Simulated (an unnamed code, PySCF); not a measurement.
# CH8OSi at 12 levels of theory: results, times and hardware

CH8OSi has 11 atoms, and is taken here as neutral and with spin multiplicity 1. A run at the CCSD(T)/def2-TZVPP level (216 basis functions) took 56 s in the unnamed code, on 4 threads of an Intel Xeon at 2.5 GHz.

Neighbour distances: C–O 1.41 Å, Si–H 1.48 to 1.49 Å, O–H 0.96 Å, C–H 1.09 to 1.10 Å. No bond of normal length joins SiH4 and CH4O, which come within 2.80 Å. The geometry need not be a minimum. Single points, computed with the unnamed code. Each one ran with 4 threads of an Intel Xeon at 2.5 GHz.

| Method | Basis | Energy (hartree) | Correlation energy (hartree) | HOMO–LUMO gap (eV) | Wall time | Notes |
| --- | --- | --- | --- | --- | --- | --- |
| LDA | def2-TZVPP (216 functions) | −405.51219 | – | – | 2.0 s |  |
| PBE-D4 | def2-TZVPP (216 functions) | −407.36147 | – | – | 3.1 s |  |
| B97M-V | def2-TZVPP (216 functions) | −407.56142 | – | – | 8.5 s |  |
| r²SCAN-D4 | def2-TZVPP (216 functions) | −407.56511 | – | – | 4.5 s |  |
| HF | STO-3G (27 functions) | −401.45567 | – | – | 0.31 s |  |
| B3LYP-D4 | def2-TZVPP (216 functions) | −407.70493 | – | – | 3.6 s |  |
| PBE0-D4 | def2-TZVPP (216 functions) | −407.40331 | – | 8.93 | 3.5 s |  |
| ωB97M-V | def2-TZVPP (216 functions) | −407.56892 | – | – | 8.0 s |  |
| B2PLYP | def2-TZVPP (216 functions) | −407.44487 | – | – | 6.5 s | 7 frozen orbitals |
| MP2 | def2-QZVPP (424 functions) | −406.98424 | −0.61596 | – | 27 s | 7 frozen orbitals |
| RPA@PBE | def2-TZVPP (216 functions) | −407.32402 | −1.01076 | – | 6.0 s | 7 frozen orbitals |
| CCSD(T) | def2-TZVPP (216 functions) | −406.99491 | −0.64167 | – | 56 s | 7 frozen orbitals |

With matching settings and hardware, B2PLYP/def2-TZVPP took about 2.1 times as long as PBE-D4/def2-TZVPP, RPA@PBE/def2-TZVPP about 1.9 times and CCSD(T)/def2-TZVPP about 18 times. No ratio to PBE-D4/def2-TZVPP is drawn for MP2/def2-QZVPP, since the runs differ in settings.

Another geometry was used too. Neighbour distances: C–O 1.41 Å, Si–H 1.48 to 1.49 Å, O–H 0.96 Å, C–H 1.09 to 1.10 Å. No bond of normal length joins SiH4 and CH4O, which come within 2.84 Å. Single points, run with PySCF 2.14.0. Settings: def2-TZVPP (216 functions); density fitting. Each one ran with 2 threads of an AMD EPYC 7R43 (Zen 3).

| Method | Energy (hartree) | Correlation energy (hartree) | HOMO–LUMO gap (eV) | Dipole (D) | Notes |
| --- | --- | --- | --- | --- | --- |
| PBE-D4 | −407.36158 | – | 6.38 | 1.97 |  |
| r²SCAN-D4 | −407.56520 | – | 7.44 | 1.99 |  |
| PBE0-D4 | −407.40339 | – | 8.93 | 2.01 |  |
| B2PLYP | −407.44487 | – | – | – | 7 frozen orbitals |
| MP2 | −406.92765 | −0.57442 | – | – | 7 frozen orbitals |
| CCSD(T) | −406.99532 | −0.64209 | – | – | 7 frozen orbitals |

MP2 gives 89 % of the correlation energy of CCSD(T).

The CCSD(T)/def2-TZVPP (unnamed code) run was launched with `dft run in.yaml --threads 4 --pin off --events-out ev --progress --plain --max-ram 9574MiB`.

Times are wall-clock times, each measured once on a host shared with other jobs, which makes it rough. The unnamed code was a development build of December 2026, and later builds may differ in speed. Unless noted, its times include a search for a lower state from other starts. The results hold for the settings shown, and need not be converged.
